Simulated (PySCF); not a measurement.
Timings for C2F4: RPA@PBE and G₀W₀@PBE0

The system is C2F4 in a periodic box. A run at the G₀W₀@PBE0 level (6 atoms, 1×1×1 k mesh) finished in 35 s in PySCF, on 2 threads of an Intel Xeon at 2.7 GHz, building on an earlier run. Every run below took under a minute.

Cell: 6 atoms, edges of 12.000, 13.000 and 11.000 Å, angles of 90°. Single points, run with PySCF 2.14.0. Settings: Gaussian basis 6-31g* (all-electron); a 1×1×1 k mesh; no spin polarisation; integrals read from an earlier run. Hardware for each run: 2 threads of an Intel Xeon at 2.7 GHz.

Method     Gap (eV)  Correlation energy (eV/atom)  Wall time  Notes
RPA@PBE    –         −6.045                        39 s       6 frozen bands; time includes a second solve with a finite-size correction
G₀W₀@PBE0  13.65     –                             35 s       6 frozen bands

No cost ratio is given, because of a start from an earlier run. The 13.65 eV of G₀W₀@PBE0 is a quasiparticle gap; its starting point has 8.37 eV.

The G₀W₀@PBE0 run was launched with:
    OMP_NUM_THREADS=2 python -u run.py > log

Times are wall-clock times, each measured once on a host shared with other jobs, which makes it rough. Gaps lie between the cell's highest filled and lowest empty level on the k mesh. Results belong to these settings; their convergence is not shown here.
